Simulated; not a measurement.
# What r²SCAN and CCSD(T) cost for C4H6BrCl

C4H6BrCl (SMILES CC(=CCl)CBr) has 12 atoms, and is taken here as neutral and with spin multiplicity 1. A run at the CCSD(T)/def2-SVP level (136 basis functions) finished in 24 s, on 4 threads of an Arm Neoverse V1. Every run below took under a minute.

Neighbour distances: C–Br 2.00 Å, C–Cl 1.73 Å, C–C 1.35 to 1.50 Å, C–H 1.10 to 1.11 Å. Single points, computed with an electronic-structure code. Each one ran with 4 threads of an Arm Neoverse V1.

| Method | Basis | Energy (hartree) | Correlation energy (hartree) | Wall time | Notes |
| --- | --- | --- | --- | --- | --- |
| MP2 | def2-TZVPP (298 functions) | −3188.06606 | −1.13716 | 8.4 s | 18 frozen orbitals |
| CCSD(T) | def2-SVP (136 functions) | −3187.28522 | −1.00185 | 24 s | 18 frozen orbitals |

No ratio is drawn from the two times, since the runs differ in settings.

Another geometry was used too. Neighbour distances: C–Br 1.97 Å, C–Cl 1.72 Å, C–C 1.33 to 1.49 Å, C–H 1.08 to 1.09 Å. Single point, computed with an electronic-structure code. Settings: def2-SVP (136 functions); no search from other starts. r²SCAN-D4 took 1.9 s on 4 threads of an Arm Neoverse V1. Result: energy −3189.67504 hartree.

The CCSD(T)/def2-SVP run was launched with `dft run input.yaml --threads 4 --pin off --max-ram 7830MiB --events-out events.jsonl --progress --plain --runs-dir runs`.

Times are wall-clock times, each measured once on a host shared with other jobs, which makes it rough. The times of the program are those of a development build of December 2026. Unless noted, its times include a search for a lower state from other starts. Results belong to these settings; their convergence is not shown here.
